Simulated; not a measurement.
# Timings for CH5KSSn: HF and r²SCAN

CH5KSSn (SMILES [CH3][SnH2][S][K]) has 9 atoms, and is taken here as neutral and with spin multiplicity 1. A run at the r²SCAN-D4/def2-SVP level (107 basis functions) finished in 7.2 s, on 2 threads of an Intel Xeon at 2.5 GHz (Skylake/Cascade Lake). Every run below took under ten seconds.

Neighbour distances include: Sn–S 2.33 Å, Sn–C 2.18 Å, K–S 2.88 Å, Sn–H 1.70 to 1.72 Å. Single points, run with an electronic-structure code. Each run used 2 threads of an Intel Xeon at 2.5 GHz (Skylake/Cascade Lake).
- r²SCAN-D4 (def2-SVP, 107 functions; no search from other starts; core potential): 7.2 s; energy −1253.33678 hartree
- HF (STO-3G, 59 functions): 3.3 s; energy −6989.93831 hartree

No ratio is drawn from the two times, since the runs differ in settings.

The r²SCAN-D4/def2-SVP run was launched with `dft run input.yaml --threads 2 --pin off --max-ram 4350MiB --events-out events.jsonl --progress --plain --runs-dir runs`.

Each time is the wall time of a single run on a shared host, where other jobs can slow it. The times of the program are those of a development build of December 2026. Unless noted, its times include a search for a lower state from other starts. The results hold for the settings shown, and need not be converged.
